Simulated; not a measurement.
# How long does CCSD(T) take for ZnSiPH2?

ZnSiPH2 has 5 atoms, and is taken here with a charge of +1 and with spin multiplicity 1. A run at the CCSD(T)/def2-TZVP level (134 basis functions) needed 86 s, on 1 thread of an AMD EPYC (Zen 3). Every run below took under five minutes.

Neighbour distances: Zn–P 2.23 Å, Si–P 2.11 Å, Si–H 1.48 Å. Single points, computed with an electronic-structure code. Each run used 1 thread of an AMD EPYC (Zen 3).

| Method | Basis | Energy (hartree) | Correlation energy (hartree) | HOMO–LUMO gap (eV) | Wall time | Notes |
| --- | --- | --- | --- | --- | --- | --- |
| PBE0 | def2-TZVPD (155 functions) | −2410.65577 | – | 3.17 | 21 s | also forces |
| CCSD(T) | def2-TZVP (134 functions) | −2409.24762 | −0.87367 | – | 86 s | 15 frozen orbitals |

No cost ratio is given, since the runs differ in settings.

Another geometry was used too. Neighbour distances: Zn–P 2.28 Å, Si–P 2.14 Å, Si–H 1.46 Å. Single point, run with an electronic-structure code. Settings: def2-SVP (77 functions); no search from other starts. r²SCAN-D4 took 3.9 s on 1 thread of an AMD EPYC (Zen 3). Result: energy −2410.60884 hartree.

The CCSD(T)/def2-TZVP run was launched with `dft run input.yaml --threads 1 --pin off --max-ram 2610MiB --events-out events.jsonl --progress --plain --runs-dir runs`.

Each time is the wall time of a single run on a host shared with other jobs, which makes it rough. The program was a development build of December 2026, and later builds may differ in speed. Unless noted, its times include a search for a lower state from other starts. Results belong to these settings; their convergence is not shown here.
